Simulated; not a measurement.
The cost of calculations on C2H2ClOSi

C2H2ClOSi (SMILES [C]#C[SiH](O)Cl) has 7 atoms, and is taken here as neutral and with spin multiplicity 2. A run at the CCSD(T)/def2-TZVPP level (205 basis functions) took 4.9 min, on 4 threads of an Arm Neoverse V1. Every run below took under ten minutes.

Neighbour distances include: Si–Cl 2.05 Å, Si–O 1.63 Å, Si–C 1.82 Å, C–C 1.21 Å. Single points, computed with an electronic-structure code. Settings: unrestricted. Each one ran with 4 threads of an Arm Neoverse V1.

Method      Basis                       Energy (hartree)  Correlation energy (hartree)  Dipole (D)  Wall time  Notes
LDA         def2-TZVPP (205 functions)  −898.44614        –                             –           3.8 s
BLYP-D4     def2-TZVPP (205 functions)  −902.32373        –                             –           7.0 s
B97M-V      def2-TZVPP (205 functions)  −902.13550        –                             –           20 s
r²SCAN-D4   def2-TZVPP (205 functions)  −902.21655        –                             1.18        13 s       also forces
HF          cc-pVDZ (88 functions)      −900.16566        –                             1.57        2.3 s      also forces
HSE06-D4    def2-TZVPP (205 functions)  −901.88118        –                             –           10 s
PBE0-D4     def2-TZVPP (205 functions)  −901.90317        –                             –           9.5 s
r²SCAN0-D4  def2-TZVPP (205 functions)  −902.18751        –                             –           15 s
PBE-QIDH    def2-TZVPP (205 functions)  −901.70580        –                             –           7.0 s      13 frozen orbitals
MP2         def2-QZVPP (371 functions)  −901.12143        −0.83581                      –           1.7 min    13 frozen orbitals
RPA@PBE     def2-TZVPP (205 functions)  −901.48622        −1.30351                      –           14 s       13 frozen orbitals
CCSD(T)     def2-TZVPP (205 functions)  −901.12224        −0.86516                      –           4.9 min    13 frozen orbitals

No ratio to LDA/def2-TZVPP is drawn for the higher levels, because of different settings or searches for a lower state. ⟨S²⟩ of the unrestricted determinant reaches 1.17, against 0.75 for a pure spin state.

The CCSD(T)/def2-TZVPP run was launched with:
    dft run in.yaml --threads 4 --pin off --events-out ev --progress --plain --max-ram 10444MiB

Times are wall-clock times, each measured once on a shared host, where other jobs can slow it. The times of the program are those of a development build of December 2026. Unless noted, its times include a search for a lower state from other starts. Results belong to these settings; their convergence is not shown here.
